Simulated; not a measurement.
# GaBSiH3Cl: results and run times by method

GaBSiH3Cl (SMILES [SiH2]=[BH-][Ga+][Cl]) has 7 atoms, and is taken here as neutral and with spin multiplicity 1. A run at the r²SCAN-D4/def2-SVP level (97 basis functions) needed 2.9 s, on 1 thread of an Intel Xeon Platinum 8259CL (Cascade Lake).

Neighbour distances include: Ga–Cl 2.16 Å, Ga–B 2.06 Å, B–Si 1.84 Å, Si–H 1.47 to 1.49 Å. Single points, run with an electronic-structure code. Each one ran with 1 thread of an Intel Xeon Platinum 8259CL (Cascade Lake).

| Method | Basis | Energy (hartree) | HOMO–LUMO gap (eV) | Wall time | Notes |
| --- | --- | --- | --- | --- | --- |
| r²SCAN-D4 | def2-SVP (97 functions) | −2700.61264 | 2.59 | 2.9 s | no search from other starts |
| HF | STO-3G (44 functions) | −2667.11698 | – | 0.59 s |  |

No ratio is drawn from the two times, since the runs differ in settings.

The r²SCAN-D4/def2-SVP run was launched with `dft run input.yaml --threads 1 --pin off --max-ram 2610MiB --events-out events.jsonl --progress --plain --runs-dir runs`.

Times are wall-clock times, each measured once on a shared host, where other jobs can slow it. The times of the program are those of a development build of December 2026. Unless noted, its times include a search for a lower state from other starts. The results hold for the settings shown, and need not be converged.
